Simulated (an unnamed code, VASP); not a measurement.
# How long does r²SCAN take for Ag18?

The system is an interface cell of composition Ag18. A relaxation of the atoms and part of the cell at the r²SCAN+rVV10 level (18 atoms, 12×12×4 k mesh) finished in 16 min in the unnamed code, on 4 threads of an Intel Xeon 6975P-C (Granite Rapids).

Starting cell: 18 atoms, edges of 4.076, 4.992 and 17.103 Å, angles of 90°, 90° and 114.1°. Relaxation of the atoms and part of the cell, run with the unnamed code. Further output: fields on a grid. Settings: plane waves to 500 eV with PAW (an earlier set); a 12×12×4 k mesh; no spin polarisation. r²SCAN+rVV10 took 16 min on 4 threads of an Intel Xeon 6975P-C (Granite Rapids). Result: no gap.

Another structure of this composition: 18 atoms, edges of 4.148, 6.558 and 12.604 Å, angles of 90°. Single point with forces, stress and fields on a grid, run with VASP 6.6.1. Settings: plane waves to 400 eV with PAW (Ag); an 8×6×5 k mesh; no spin polarisation; PBE. Result: no gap.

The r²SCAN+rVV10 run was launched with `dft run input.yaml --threads 4 --pin off --max-ram 12288MiB --backend cpu --events-out ev --progress --plain --runs-dir out`.

Each time is the wall time of a single run on a shared host, where other jobs can slow it. The unnamed code was a development build of December 2026, and later builds may differ in speed. The results hold for the settings shown, and need not be converged.
